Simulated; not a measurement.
# How long does CCSD(T) take for GeH3SO?

GeH3SO has 6 atoms, and is taken here with a charge of −1 and with spin multiplicity 1. A run at the CCSD(T)/def2-TZVPPD level (196 basis functions) finished in 34 s, on 2 threads of an Arm Neoverse V1. Every run below took under a minute.

Neighbour distances: Ge–S 2.22 Å, S–O 1.56 Å, Ge–H 1.56 to 1.57 Å. Single points, computed with an electronic-structure code. Settings: def2-TZVPPD (196 functions). Each run used 2 threads of an Arm Neoverse V1.

| Method | Energy (hartree) | Correlation energy (hartree) | HOMO–LUMO gap (eV) | Wall time | Notes |
| --- | --- | --- | --- | --- | --- |
| PBE-D4 | −2551.73379 | – | – | 2.4 s |  |
| r²SCAN-D4 | −2552.21817 | – | – | 5.5 s |  |
| B3LYP-D4 | −2552.36627 | – | – | 4.3 s |  |
| PBE0-D4 | −2551.80928 | – | 3.68 | 3.8 s |  |
| ωB97M-V | −2552.11864 | – | – | 12 s |  |
| CCSD(T) | −2550.28822 | −0.75286 | – | 34 s | 15 frozen orbitals |

With matching settings and hardware, r²SCAN-D4 took about 2.3 times as long as PBE-D4, ωB97M-V about 5.1 times and CCSD(T) about 14 times. The highest filled level lies above zero in at least one run, where the extra charge is then held only by the finite basis.

The CCSD(T) run was launched with `dft run in.yaml --threads 2 --pin off --events-out ev --progress --plain --max-ram 4352MiB`.

Each time is the wall time of a single run on a host shared with other jobs, which makes it rough. The times of the program are those of a development build of December 2026. Unless noted, its times include a search for a lower state from other starts. The results hold for the settings shown, and need not be converged.
